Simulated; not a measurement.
How long does HSE06 take for Ga36CN36?

The system is a supercell of composition Ga36CN36 with a charge of +1 per cell. A run at the HSE06 level (73 atoms, 1×1×1 shifted k mesh) finished in 77 s, on one NVIDIA H100 GPU and 4 threads of an AMD EPYC 7R13 (Zen 3), building on an earlier run.

Cell: 73 atoms, edges of 9.656, 9.656 and 10.487 Å, angles of 90°, 90° and 120°, 11.60 Å³ per atom. Single points with forces, run with an electronic-structure code. Settings: spin-polarised; total moment held. Each run used one NVIDIA H100 GPU and 4 threads of an AMD EPYC 7R13 (Zen 3).

Method  Basis                         k mesh         Gap (eV)  Largest force (eV/Å)  Net moment (μB)  Wall time  Notes
PBE     PAW (an earlier set), 420 eV  1×1×1 shifted  0.70      0.008                 1.00             3.7 s      started from an earlier run
r²SCAN  PAW (an earlier set), 500 eV  2×2×2 shifted  1.10      0.452                 1.00             9.2 s
HSE06   PAW (an earlier set), 420 eV  1×1×1 shifted  2.11      0.904                 1.00             77 s       started from an earlier run; also populations, field gradients and analysis of states

No ratio to PBE is drawn for r²SCAN or HSE06, since the runs differ in settings. From PBE to HSE06 the gap goes from 0.70 to 2.11 eV.

Each time is the wall time of a single run on a host shared with other jobs, which makes it rough. Other jobs may have used the GPU too. The program was a development build of December 2026, and later builds may differ in speed. With spin, its times can include a search for a lower state. Gaps lie between the cell's highest filled and lowest empty level on the k mesh. The 1×1×1 mesh is coarse, and a denser one would cost more. The results hold for the settings shown, and need not be converged.
